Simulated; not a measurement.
# GaNS: results and run times by method

GaNS has 3 atoms, and is taken here with a charge of +1 and with spin multiplicity 2. A run at the CCSDT(Q)/cc-pVDZ level (59 basis functions) took 57 s, on 1 thread of an AMD EPYC 9B14. Every run below took under a minute.

Neighbour distances: Ga–N 1.92 Å, N–S 1.53 Å. Single points, computed with an electronic-structure code. Settings: cc-pVDZ (59 functions); unrestricted. Hardware for each run: 1 thread of an AMD EPYC 9B14.

| Method | Energy (hartree) | Correlation energy (hartree) | Wall time | Notes |
| --- | --- | --- | --- | --- |
| PBE | −2376.92646 | – | 8.5 s |  |
| r²SCAN | −2377.36512 | – | 22 s |  |
| HF | −2374.90594 | – | 4.1 s |  |
| B3LYP | −2377.50901 | – | 4.9 s |  |
| PBE0 | −2376.98206 | – | 5.5 s |  |
| ωB97M-V | −2377.30796 | – | 8.0 s |  |
| B2PLYP | −2376.84847 | – | 10 s | 20 frozen orbitals |
| RPA@PBE | −2375.38160 | −0.52669 | 14 s | 20 frozen orbitals |
| CCSD | −2375.23904 | −0.33783 | 21 s | 20 frozen orbitals |
| CCSD(T) | −2375.25427 | −0.35306 | 21 s | 20 frozen orbitals |
| CCSDT(Q) | −2375.25851 | −0.35730 | 57 s | 20 frozen orbitals |

No ratio to PBE is drawn for the higher levels, because of searches for a lower state. Some correlated runs don't start from the lowest Hartree–Fock determinant. ⟨S²⟩ of the unrestricted determinant reaches 1.25, against 0.75 for a pure spin state. CCSDT(Q) lies 4.24 millihartree below CCSD(T). The T1 diagnostic reaches 0.085, so coupled cluster is less dependable here than usual.

The CCSDT(Q) run was launched with `dft run in.yaml --threads 1 --pin off --events-out ev --progress --plain --max-ram 2393MiB`.

Times are wall-clock times, each measured once on a host shared with other jobs, which makes it rough. The times of the program are those of a development build of December 2026. Unless noted, its times include a search for a lower state from other starts. Results belong to these settings; their convergence is not shown here.
